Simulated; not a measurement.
# C5H4BrF: results and run times by method

C5H4BrF (SMILES FC1=CC=C(Br)C1) has 11 atoms, and is taken here as neutral and with spin multiplicity 1. A run at the CCSD(T)/def2-SVP level (136 basis functions) finished in 26 s, on 4 threads of an Arm Neoverse V2. Every run below took under a minute.

Neighbour distances: C–Br 1.88 Å, C–F 1.33 Å, C–C 1.35 to 1.51 Å, C–H 1.09 to 1.10 Å. Single points, run with an electronic-structure code. Each run used 4 threads of an Arm Neoverse V2.
- MP2 (def2-TZVPP, 290 functions; 15 frozen orbitals): 7.2 s; energy −2864.89888 hartree, correlation energy −1.31305 hartree
- CCSD(T) (def2-SVP, 136 functions; 15 frozen orbitals): 26 s; energy −2864.07293 hartree, correlation energy −1.13941 hartree

No cost ratio is given, since the runs differ in settings.

Another geometry was used too. Neighbour distances: C–Br 1.88 Å, C–F 1.34 Å, C–C 1.34 to 1.49 Å, C–H 1.07 to 1.09 Å. Single point, run with an electronic-structure code. Settings: def2-SVP (136 functions); no search from other starts. r²SCAN-D4 took 1.7 s on 4 threads of an Arm Neoverse V2. Result: energy −2866.20053 hartree.

The CCSD(T)/def2-SVP run was launched with `dft run input.yaml --threads 4 --pin off --max-ram 7830MiB --events-out events.jsonl --progress --plain --runs-dir runs`.

Times are wall-clock times, each measured once on a shared host, where other jobs can slow it. The program was a development build of December 2026, and later builds may differ in speed. Unless noted, its times include a search for a lower state from other starts. The results hold for the settings shown, and need not be converged.
